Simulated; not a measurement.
# Timings for Y3Ni: PBE and r²SCAN

The system is a crystal of composition Y3Ni. A relaxation of cell and atoms at the r²SCAN level (4 atoms, 4×4×4 k mesh) needed 52 s, on 1 thread of a virtual AMD Turin (Zen 5). Every run below took under a minute.

Starting cell: 4 atoms, space group Fm-3m, edges of 5.445 Å, angles of 60°, 28.54 Å³ per atom. Relaxations of cell and atoms, run with an electronic-structure code. Settings: a 4×4×4 k mesh.
- PBE (plane waves to 420 eV with PAW; no spin polarisation): 4.1 s on 1 thread of an Intel Xeon Platinum 8581C (Emerald Rapids); relaxed volume 25.32 Å³/atom, no gap
- r²SCAN (plane waves to 500 eV with PAW; spin-polarised; also populations): 52 s on 1 thread of a virtual AMD Turin (Zen 5); relaxed volume 25.11 Å³/atom, no gap, net moment 1.12 μB

No cost ratio is given, since the runs differ in hardware and settings.

The r²SCAN run was launched with `dft run input.yaml --threads 1 --pin off --max-ram 3072MiB --backend cpu --events-out ev --progress --plain --runs-dir out`.

Each time is the wall time of a single run on a host shared with other jobs, which makes it rough. The times of the program are those of a development build of December 2026. Some runs may not have reached the lowest state. Results belong to these settings; their convergence is not shown here.
